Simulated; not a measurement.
# MoOBr3: results and run times by method

MoOBr3 has 5 atoms, and is taken here with a charge of +1 and with spin multiplicity 3, which need not be its ground state. A run at the PBE0-D4/def2-TZVP level (215 basis functions) finished in 23 s, on 4 threads of an Arm Neoverse V1. Every run below took under a minute.

Neighbour distances: Mo–Br 2.42 Å, Mo–O 1.67 Å. Single points, computed with an electronic-structure code. Settings: def2-TZVP (215 functions); unrestricted; no search from other starts; core potential. Each run used 4 threads of an Arm Neoverse V1.
- PBE-D4 (started from an earlier run): 18 s; energy −7864.58924 hartree
- revPBE-D4 (started from an earlier run): 18 s; energy −7865.17304 hartree
- PBE0-D4: 23 s; energy −7864.77095 hartree

No ratio to PBE-D4 is drawn for PBE0-D4, since the runs differ in settings.

The PBE0-D4 run was launched with `dft run in.yaml --threads 4 --pin off --events-out ev --progress --plain --max-ram 4787MiB`.

Each time is the wall time of a single run on a shared host, where other jobs can slow it. The times of the program are those of a development build of December 2026. Results belong to these settings; their convergence is not shown here.
